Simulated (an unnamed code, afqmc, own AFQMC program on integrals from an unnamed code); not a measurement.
# PdGe: results and run times by method

PdGe has 2 atoms, and is taken here as neutral and with spin multiplicity 3, which need not be its ground state. A run at the AFQMC/CISD/def2-TZVP level (88 basis functions) finished in afqmc, on one NVIDIA H100 GPU and 2 threads of an AMD EPYC 7R13 (Zen 3), building on an earlier run.

Neighbour distances: Pd–Ge 2.19 Å. Single points, computed with the unnamed code. Settings: core potential.

| Method | Basis | Energy (hartree) | Correlation energy (hartree) | Wall time | Hardware | Notes |
| --- | --- | --- | --- | --- | --- | --- |
| PBE | def2-SVP (63 functions) | −2204.29158 | – | 12 s | 1 thread, Arm Neoverse V2 | unrestricted |
| r²SCAN | def2-SVP (63 functions) | −2204.61650 | – | 32 s | 1 thread, Arm Neoverse V2 | unrestricted |
| HF | def2-SVP (63 functions) | −2202.07709 | – | 9.5 s | 1 thread, Arm Neoverse V2 | unrestricted |
| B3LYP | def2-SVP (63 functions) | −2204.66900 | – | 5.5 s | 1 thread, Arm Neoverse V2 | unrestricted |
| PBE0 | def2-SVP (63 functions) | −2204.30399 | – | 5.5 s | 1 thread, Arm Neoverse V2 | unrestricted |
| ωB97M-V | def2-SVP (63 functions) | −2204.38102 | – | 22 s | 1 thread, Arm Neoverse V2 | unrestricted |
| PBE-QIDH | def2-SVP (63 functions) | −2203.69694 | – | 9.5 s | 1 thread, Arm Neoverse V2 | 18 frozen orbitals; unrestricted |
| MP2 | def2-SVP (63 functions) | −2202.39044 | −0.31958 | 16 s | 1 thread, Arm Neoverse V2 | 18 frozen orbitals; restricted open-shell |
| RPA@PBE | def2-SVP (63 functions) | −2202.50137 | −0.47247 | 18 s | 1 thread, Arm Neoverse V2 | 18 frozen orbitals; unrestricted |
| CCSD(T) | def2-SVP (63 functions) | −2202.40510 | −0.32801 | 71 s | 1 thread, Arm Neoverse V2 | 18 frozen orbitals; unrestricted |
| CCSD(T) | def2-QZVPP (177 functions) | −2202.91702 | −0.49905 | 37 s | 1 × NVIDIA H100 + 1 thread, AMD EPYC 7R13 (Zen 3) | 18 frozen orbitals; unrestricted |
| CCSDT(Q) | def2-SVP (63 functions) | −2202.40555 | −0.32845 | 3.2 min | 1 thread, Arm Neoverse V2 | 18 frozen orbitals; unrestricted |

No ratio to PBE/def2-SVP is drawn for the higher levels, because of different hardware or settings or searches for a lower state. CCSDT(Q)/def2-SVP lies 0.45 millihartree below CCSD(T)/def2-SVP. The T1 diagnostic reaches 0.050, so coupled cluster is less dependable here than usual.

The geometry is the same as above. Single point, computed with afqmc (an in-house AFQMC program). Settings: def2-TZVP (88 functions); unrestricted; 14 correlated electrons; integrals made beforehand. AFQMC/CISD (phaseless, with the CISD trial state; statistical error 0.26 millihartree), on one NVIDIA H100 GPU and 2 threads of an AMD EPYC 7R13 (Zen 3). Result: energy −2202.75789 hartree.

The AFQMC/CISD/def2-TZVP run was launched with `afqmc ham --method phaseless --trial cisd --walkers 2800 --populations 20 --least-time 60 --time-step 0.005 --steps-per-block 50 --equilibration-blocks 40 --max-blocks 4000 --target-error 0.00022 --factor-cut 1e-05 --start spin_pure --seed 4344 --release-times 0.24,0.6,1.2,1.8,2.6 --release-step 0.04 --release-every 3 --taylor-order 6`.

Times are wall-clock times, each measured once on a shared host, where other jobs can slow it. Other jobs may have used the GPU too. The unnamed code was a development build of December 2026, and later builds may differ in speed. Unless noted, its times include a search for a lower state from other starts. The results hold for the settings shown, and need not be converged.
